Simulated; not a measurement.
# Li2Si: results and run times by method

Li2Si has 3 atoms, and is taken here as neutral and with spin multiplicity 5, which need not be its ground state. A run at the CCSD(T)/def2-TZVPP level (80 basis functions) took 0.50 s, on 4 threads of an AMD EPYC 9R45 (Zen 5), building on an earlier run.

Neighbour distances: Li–Si 2.59 Å, Li–Li 2.72 Å. Single points, run with an electronic-structure code. Settings: unrestricted; no search from other starts; started from an earlier run. Each run used 4 threads of an AMD EPYC 9R45 (Zen 5).

| Method | Basis | Energy (hartree) | Correlation energy (hartree) | Wall time | Notes |
| --- | --- | --- | --- | --- | --- |
| PBE-D4 | def2-TZVP (65 functions) | −304.23927 | – | 0.25 s |  |
| r²SCAN-D4 | def2-TZVP (65 functions) | −304.39674 | – | 0.45 s |  |
| HF | def2-TZVP (65 functions) | −303.77977 | – | 0.10 s |  |
| HSE06-D4 | def2-TZVP (65 functions) | −304.26619 | – | 0.30 s |  |
| r²SCAN0-D4 | def2-TZVP (65 functions) | −304.39267 | – | 0.45 s |  |
| r²SCANh-D4 | def2-TZVP (65 functions) | −304.39504 | – | 0.45 s |  |
| B2PLYP | def2-TZVP (65 functions) | −304.29073 | – | 0.35 s | 5 frozen orbitals |
| MP2 | def2-TZVP (65 functions) | −303.91841 | −0.13863 | 0.10 s | 5 frozen orbitals |
| RPA@PBE | def2-TZVP (65 functions) | −304.07627 | −0.31052 | 0.30 s | 5 frozen orbitals |
| CCSD(T) | def2-TZVPP (80 functions) | −303.95377 | −0.17218 | 0.50 s | 5 frozen orbitals |

No ratio to PBE-D4/def2-TZVP is drawn for the higher levels, because of different settings or a start from an earlier run.

The CCSD(T)/def2-TZVPP run was launched with `dft run in.yaml --threads 4 --pin off --events-out ev --progress --plain --max-ram 3916MiB`.

Times are wall-clock times, each measured once on a shared host, where other jobs can slow it. The times of the program are those of a development build of December 2026. Results belong to these settings; their convergence is not shown here.
